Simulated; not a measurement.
GaAl at 9 levels of theory: results, times and hardware

GaAl has 2 atoms, and is taken here with a charge of −1 and with spin multiplicity 2. A run at the RPA@PBE/aug-cc-pVDZ level (63 basis functions) needed 40 s, on 1 thread of an Arm Neoverse V1. Every run below took under five minutes.

Neighbour distances: Ga–Al 2.51 Å. Single points, computed with an electronic-structure code. Settings: aug-cc-pVDZ (63 functions); unrestricted. Each run used 1 thread of an Arm Neoverse V1.

Method   Energy (hartree)  Correlation energy (hartree)  Wall time  Notes
PBE      −2166.81191       –                             32 s
r²SCAN   −2167.19609       –                             93 s       also forces
HF       −2165.11837       –                             13 s
B3LYP    −2167.30566       –                             42 s
BHLYP    −2167.20512       –                             49 s
HSE06    −2166.86372       –                             35 s
B2PLYP   −2166.69339       –                             60 s       19 frozen orbitals
MP2      −2180.63679       −0.08592                      1.8 s      19 frozen orbitals; no search from other starts; scalar-relativistic
RPA@PBE  −2165.30132       −0.20970                      40 s       19 frozen orbitals

No ratio to PBE is drawn for the higher levels, because of different settings or searches for a lower state. The highest filled level lies above zero in at least one run, where the extra charge is then held only by the finite basis. ⟨S²⟩ of the unrestricted determinant reaches 1.90, against 0.75 for a pure spin state.

The RPA@PBE run was launched with:
    dft run in.yaml --threads 1 --pin off --events-out ev --progress --plain --max-ram 2393MiB

Times are wall-clock times, each measured once on a host shared with other jobs, which makes it rough. The program was a development build of December 2026, and later builds may differ in speed. Unless noted, its times include a search for a lower state from other starts. Results belong to these settings; their convergence is not shown here.
